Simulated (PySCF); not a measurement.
# C3H7AlBr: results and run times by method

C3H7AlBr (SMILES [AlH3-][CH2]C=CBr) has 12 atoms, and is taken here with a charge of −1 and with spin multiplicity 1. A run at the PBE0/def2-SVP level (127 basis functions) took 77 s in PySCF, on 1 thread of an Intel Xeon at 2.7 GHz.

Neighbour distances include: C–Br 1.91 Å, Al–C 2.11 Å, C–C 1.34 to 1.44 Å, Al–H 1.60 to 1.61 Å. Single points with forces, run with PySCF 2.14.0. Each one ran with 1 thread of an Intel Xeon at 2.7 GHz.

| Method | Basis | Energy (hartree) | HOMO–LUMO gap (eV) | Wall time | Notes |
| --- | --- | --- | --- | --- | --- |
| BLYP | STO-3G (49 functions) | −2902.27059 | 4.94 | 26 s |  |
| HF | def2-SVP (127 functions) | −2931.52180 | 12.65 | 26 s |  |
| B3LYP | 6-31G* (113 functions) | −2934.86014 | 5.58 | 80 s | Cartesian functions |
| PBE0 | def2-SVP (127 functions) | −2934.09084 | 6.38 | 77 s |  |

With matching settings and hardware, PBE0/def2-SVP took about 2.9 times as long as HF/def2-SVP. No ratio to HF/def2-SVP is drawn for B3LYP/6-31G*, since the runs differ in settings. The highest filled level lies above zero in at least one run, where the extra charge is then held only by the finite basis.

The PBE0/def2-SVP run was launched with `OMP_NUM_THREADS=1 python job.py`.

Times are wall-clock times, each measured once on a host shared with other jobs, which makes it rough. Results belong to these settings; their convergence is not shown here.
